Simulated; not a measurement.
# What HF and r²SCAN cost for ZrSiH6O4

ZrSiH6O4 has 12 atoms, and is taken here as neutral and with spin multiplicity 1. A run at the r²SCAN-D4/def2-SVP level (135 basis functions) took 1.5 s, on 2 threads of an AMD EPYC 9R45 (Zen 5). Every run below took under ten seconds.

Neighbour distances include: Zr–Si 2.88 Å, Zr–O 1.91 to 2.43 Å, Si–O 1.58 to 1.76 Å, Zr–H 1.81 to 2.54 Å. Single points, computed with an electronic-structure code. Each run used 2 threads of an AMD EPYC 9R45 (Zen 5).

| Method | Basis | Energy (hartree) | Wall time | Notes |
| --- | --- | --- | --- | --- |
| r²SCAN-D4 | def2-SVP (135 functions) | −640.71408 | 1.5 s | no search from other starts; core potential |
| HF | STO-3G (62 functions) | −4087.87180 | 0.38 s |  |

No ratio is drawn from the two times, since the runs differ in settings.

The r²SCAN-D4/def2-SVP run was launched with `dft run input.yaml --threads 2 --pin off --max-ram 4350MiB --events-out events.jsonl --progress --plain --runs-dir runs`.

Each time is the wall time of a single run on a shared host, where other jobs can slow it. The program was a development build of December 2026, and later builds may differ in speed. Unless noted, its times include a search for a lower state from other starts. Results belong to these settings; their convergence is not shown here.
